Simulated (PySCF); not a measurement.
# How long does G₀W₀@PBE0 take for GaBrCl2?

The system is GaBrCl2 in a periodic box. A run at the G₀W₀@PBE0 level (4 atoms, 1×1×1 k mesh) took 53 s in PySCF, on 2 threads of an Arm Neoverse V2, building on an earlier run. Every run below took under five minutes.

Cell: 4 atoms, edges of 12.000, 13.000 and 12.000 Å, angles of 90°. Single points, run with PySCF 2.14.0. Settings: Gaussian basis 6-31g* (all-electron); a 1×1×1 k mesh; no spin polarisation; integrals read from an earlier run. Each run used 2 threads of an Arm Neoverse V2.

| Method | Gap (eV) | Correlation energy (eV/atom) | Wall time | Notes |
| --- | --- | --- | --- | --- |
| RPA@PBE | – | −7.143 | 60 s | 28 frozen bands; time includes a second solve with a finite-size correction |
| G₀W₀@PBE0 | 10.82 | – | 53 s | 28 frozen bands |

No cost ratio is given, because of a start from an earlier run. The 10.82 eV of G₀W₀@PBE0 is a quasiparticle gap; its starting point has 6.82 eV.

The G₀W₀@PBE0 run was launched with `OMP_NUM_THREADS=2 python -u run.py > log`.

Times are wall-clock times, each measured once on a shared host, where other jobs can slow it. Gaps lie between the cell's highest filled and lowest empty level on the k mesh. The results hold for the settings shown, and need not be converged.
